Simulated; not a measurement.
# The cost of calculations on CHBCuSe

CHBCuSe (SMILES [Cu][C]1=[Se+]B1) has 5 atoms, and is taken here with a charge of +1 and with spin multiplicity 3, which need not be its ground state. A run at the PBE0/def2-TZVPD level (188 basis functions) needed 16 s, on 2 threads of an Arm Neoverse V2. Every run below took under a minute.

Neighbour distances include: C–Se 1.86 Å, B–Se 1.93 Å, Cu–C 1.87 Å, B–C 1.49 Å. Single point, computed with an electronic-structure code. Settings: def2-TZVPD (188 functions); unrestricted. PBE0 took 16 s on 2 threads of an Arm Neoverse V2. Result: energy −4104.66638 hartree.

Another geometry was used too. Neighbour distances include: C–Se 1.83 Å, B–Se 1.87 Å, Cu–C 1.95 Å, B–C 1.49 Å. Single point, run with an electronic-structure code. Settings: def2-SVP (96 functions); unrestricted; no search from other starts. r²SCAN-D4 took 3.6 s on 2 threads of an Arm Neoverse V2. Result: energy −4104.61454 hartree.

The PBE0/def2-TZVPD run was launched with `dft run input.yaml --threads 2 --pin off --max-ram 4350MiB --events-out events.jsonl --progress --plain --runs-dir runs`.

Times are wall-clock times, each measured once on a shared host, where other jobs can slow it. The program was a development build of December 2026, and later builds may differ in speed. Unless noted, its times include a search for a lower state from other starts. The results hold for the settings shown, and need not be converged.
